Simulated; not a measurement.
# C2H5O3 at 2 levels of theory: results, times and hardware

C2H5O3 (SMILES O[CH]OCO) has 10 atoms, and is taken here as neutral and with spin multiplicity 2. A run at the r²SCAN-D4/def2-SVP level (95 basis functions) took 2.0 s, on 2 threads of an Arm Neoverse V2.

Neighbour distances: C–O 1.36 to 1.40 Å, O–H 0.97 Å, C–H 1.09 to 1.11 Å. Single points, computed with an electronic-structure code. Settings: unrestricted. Each one ran with 2 threads of an Arm Neoverse V2.
- r²SCAN-D4 (def2-SVP, 95 functions; no search from other starts): 2.0 s; energy −304.42443 hartree
- HF (STO-3G, 30 functions): 0.14 s; energy −299.17589 hartree

No cost ratio is given, since the runs differ in settings.

The r²SCAN-D4/def2-SVP run was launched with `dft run input.yaml --threads 2 --pin off --max-ram 4350MiB --events-out events.jsonl --progress --plain --runs-dir runs`.

Times are wall-clock times, each measured once on a shared host, where other jobs can slow it. The program was a development build of December 2026, and later builds may differ in speed. Unless noted, its times include a search for a lower state from other starts. Results belong to these settings; their convergence is not shown here.
